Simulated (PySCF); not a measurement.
# What OPBE and HSE06 cost for C5H10N2

C5H10N2 (SMILES CCN1CCC=N1) has 17 atoms, and is taken here as neutral and with spin multiplicity 1. An NMR calculation at the HSE06/pcSseg-1 level (169 basis functions) needed 27 s in PySCF, on 1 thread of an AMD EPYC 9R45 (Zen 5). Every run below took under a minute.

Neighbour distances: N–N 1.35 Å, C–N 1.27 to 1.47 Å, C–C 1.51 to 1.54 Å, C–H 1.07 to 1.10 Å. NMR calculations, computed with PySCF 2.14.0 (with in-house routines). Settings: density fitting.

| Method | Basis | Mean C shielding (ppm) | Mean H shielding (ppm) | HOMO–LUMO gap (eV) | Wall time | Hardware | Notes |
| --- | --- | --- | --- | --- | --- | --- | --- |
| OPBE | IGLO-II (214 functions) | 136.8 | 29.13 | 3.99 | 24 s | 1 thread, AMD EPYC 9R45 (Zen 5) | also field gradients and a triplet excitation |
| HSE06 | pcSseg-1 (169 functions) | 131.2 | 28.89 | 5.34 | 27 s | 1 thread, AMD EPYC 9R45 (Zen 5) | also fields on a grid |
| PBE0 | pcSseg-1 (169 functions) | 132.0 | 28.89 | 6.12 | 20 s | 1 thread, Arm Neoverse V1 | also field gradients |

No ratio to OPBE/IGLO-II is drawn for HSE06/pcSseg-1 or PBE0/pcSseg-1, since the runs differ in hardware or settings.

Times are wall-clock times, each measured once on a host shared with other jobs, which makes it rough. Results belong to these settings; their convergence is not shown here.
